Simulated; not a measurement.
# The cost of calculations on C4H4ClF3

C4H4ClF3 (SMILES FCC(F)=CC(F)Cl) has 12 atoms, and is taken here as neutral and with spin multiplicity 1. A run at the r²SCAN-D4/def2-SVP level (136 basis functions) took 1.6 s, on 4 threads of an Arm Neoverse V1. Every run below took under ten seconds.

Neighbour distances: C–Cl 1.78 Å, C–F 1.34 to 1.37 Å, C–C 1.33 to 1.50 Å, C–H 1.08 to 1.10 Å. Single points, run with an electronic-structure code. Each run used 4 threads of an Arm Neoverse V1.
- r²SCAN-D4 (def2-SVP, 136 functions; no search from other starts): 1.6 s; energy −913.77861 hartree
- HF (STO-3G, 48 functions): 0.18 s; energy −900.59032 hartree

No cost ratio is given, since the runs differ in settings.

The r²SCAN-D4/def2-SVP run was launched with `dft run input.yaml --threads 4 --pin off --max-ram 7830MiB --events-out events.jsonl --progress --plain --runs-dir runs`.

Each time is the wall time of a single run on a shared host, where other jobs can slow it. The times of the program are those of a development build of December 2026. Unless noted, its times include a search for a lower state from other starts. Results belong to these settings; their convergence is not shown here.
